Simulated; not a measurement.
How long does CCSD(T) take for C2H4BK?

C2H4BK has 8 atoms, and is taken here as neutral and with spin multiplicity 1. A run at the CCSD(T)/def2-TZVP level (150 basis functions) finished in 8.7 s, on 2 threads of an Intel Xeon 6975P-C (Granite Rapids).

Neighbour distances include: K–C 2.71 to 3.14 Å, K–B 2.75 Å, C–C 1.22 Å, B–C 1.59 Å. Single points, computed with an electronic-structure code. Each one ran with 2 threads of an Intel Xeon 6975P-C (Granite Rapids).

Method   Basis                       Energy (hartree)  Correlation energy (hartree)  HOMO–LUMO gap (eV)  Dipole (D)  Wall time  Notes
PBE0     def2-TZVPD (183 functions)  −703.09042        –                             5.27                9.41        2.8 s      also forces
CCSD(T)  def2-TZVP (150 functions)   −702.56530        −0.66196                      –                   –           8.7 s      8 frozen orbitals

No cost ratio is given, since the runs differ in settings.

Another geometry was used too. Neighbour distances include: K–C 2.76 to 3.45 Å, K–B 2.50 Å, C–C 1.20 Å, B–C 1.57 Å. Single point, computed with an electronic-structure code. Settings: def2-SVP (86 functions); no search from other starts. r²SCAN-D4 took 1.6 s on 2 threads of an Intel Xeon 6975P-C (Granite Rapids). Result: energy −703.09129 hartree.

The CCSD(T)/def2-TZVP run was launched with:
    dft run input.yaml --threads 2 --pin off --max-ram 4350MiB --events-out events.jsonl --progress --plain --runs-dir runs

Times are wall-clock times, each measured once on a host shared with other jobs, which makes it rough. The program was a development build of December 2026, and later builds may differ in speed. Unless noted, its times include a search for a lower state from other starts. Results belong to these settings; their convergence is not shown here.
